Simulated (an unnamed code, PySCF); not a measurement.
The cost of calculations on C2H4N

C2H4N has 7 atoms, and is taken here with a charge of +1 and with spin multiplicity 1. A run at the CCSD(T)/def2-TZVPP level (149 basis functions) needed 4.4 s in the unnamed code, on 2 threads of an Intel Xeon Platinum 8488C (Sapphire Rapids).

Neighbour distances: C–N 1.24 Å, C–H 1.09 Å. Single points, computed with the unnamed code. Settings: def2-TZVPP (149 functions). Hardware for each run: 2 threads of an Intel Xeon Platinum 8488C (Sapphire Rapids).

Method     Energy (hartree)  Correlation energy (hartree)  HOMO–LUMO gap (eV)  Wall time  Notes
PBE-D4     −132.92801        –                             –                   0.65 s
r²SCAN-D4  −133.01321        –                             –                   1.2 s
B3LYP-D4   −133.10413        –                             –                   0.90 s
PBE0-D4    −132.93296        –                             8.73                0.90 s
ωB97M-V    −133.03213        –                             –                   2.4 s
CCSD(T)    −132.81211        −0.54572                      –                   4.4 s      3 frozen orbitals

On like hardware and at like settings, ωB97M-V took about 2.0 times as long as r²SCAN-D4, and CCSD(T) about 3.7 times. No ratio to r²SCAN-D4 is drawn for B3LYP-D4 or PBE0-D4, because of a very short run.

Another geometry was used too. Neighbour distances: C–N 1.25 Å, C–H 1.10 Å. Single points, run with PySCF 2.14.0 (with in-house routines). Settings: def2-TZVP (117 functions); density fitting. Each run used 1 thread of an Arm Neoverse V1.

Method         Energy (hartree)  HOMO–LUMO gap (eV)
OPBE           −133.03835        6.28
r²SCAN-D3(BJ)  −133.01178        6.69
PBE0-D3(BJ)    −132.93225        8.65

No ratio to OPBE is drawn for r²SCAN-D3(BJ) or PBE0-D3(BJ), because of different settings or a very short run.

The CCSD(T)/def2-TZVPP run was launched with:
    dft run in.yaml --threads 2 --pin off --events-out ev --progress --plain --max-ram 4352MiB

Times are wall-clock times, each measured once on a host shared with other jobs, which makes it rough. The unnamed code was a development build of December 2026, and later builds may differ in speed. Unless noted, its times include a search for a lower state from other starts. The results hold for the settings shown, and need not be converged.
